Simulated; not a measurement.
CH7BSn: results and run times by method

CH7BSn (SMILES C[BH][SnH3]) has 10 atoms, and is taken here as neutral and with spin multiplicity 1. A run at the CCSD(T)/def2-TZVP level (154 basis functions) took 76 s, on 2 threads of an AMD EPYC (Zen 3). Every run below took under five minutes.

Neighbour distances at the start include: B–Sn 2.19 Å, B–C 1.52 Å, Sn–H 1.76 to 1.82 Å, C–H 1.07 to 1.15 Å. Geometry optimisations, run with an electronic-structure code. Settings: def2-SVP (89 functions); core potential.

Method     Energy (hartree)  Dipole (D)  Wall time  Hardware
r²SCAN-D4  −281.39030        1.82        29 s       2 threads, Intel Xeon Platinum 8488C (Sapphire Rapids)
HF         −279.87782        1.63        17 s       1 thread, Arm Neoverse V2
PBE0-D4    −281.27835        1.81        25 s       1 thread, Intel Xeon Platinum 8488C (Sapphire Rapids)

No ratio to r²SCAN-D4 is drawn for PBE0-D4, since the runs differ in hardware and settings.

Another geometry was used too. Neighbour distances include: B–Sn 2.29 Å, B–C 1.56 Å, Sn–H 1.74 Å, C–H 1.11 to 1.12 Å. Single point, computed with an electronic-structure code. Settings: def2-TZVP (154 functions); core potential. CCSD(T) (6 frozen orbitals) took 76 s on 2 threads of an AMD EPYC (Zen 3). Result: energy −280.61226 hartree, correlation energy −0.65823 hartree.

The CCSD(T)/def2-TZVP run was launched with:
    dft run input.yaml --threads 2 --pin off --max-ram 4350MiB --events-out events.jsonl --progress --plain --runs-dir runs

Times are wall-clock times, each measured once on a shared host, where other jobs can slow it. The program was a development build of December 2026, and later builds may differ in speed. Unless noted, its times include a search for a lower state from other starts. The results hold for the settings shown, and need not be converged.
